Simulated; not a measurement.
# CH2GeNSb at 2 levels of theory: results, times and hardware

CH2GeNSb has 6 atoms, and is taken here as neutral and with spin multiplicity 1. A run at the r²SCAN-D4/def2-SVP level (96 basis functions) finished in 3.3 s, on 1 thread of an Intel Xeon Platinum 8488C (Sapphire Rapids).

Neighbour distances include: Ge–Sb 2.91 Å, Sb–N 1.88 Å, Ge–N 2.34 Å, Ge–C 1.98 Å. Single points, run with an electronic-structure code. Each one ran with 1 thread of an Intel Xeon Platinum 8488C (Sapphire Rapids).

| Method | Basis | Energy (hartree) | Wall time | Notes |
| --- | --- | --- | --- | --- |
| r²SCAN-D4 | def2-SVP (96 functions) | −2410.92216 | 3.3 s | no search from other starts; core potential |
| HF | STO-3G (57 functions) | −8395.28474 | 1.9 s |  |

No ratio is drawn from the two times, since the runs differ in settings.

The r²SCAN-D4/def2-SVP run was launched with `dft run input.yaml --threads 1 --pin off --max-ram 2610MiB --events-out events.jsonl --progress --plain --runs-dir runs`.

Each time is the wall time of a single run on a host shared with other jobs, which makes it rough. The program was a development build of December 2026, and later builds may differ in speed. Unless noted, its times include a search for a lower state from other starts. Results belong to these settings; their convergence is not shown here.
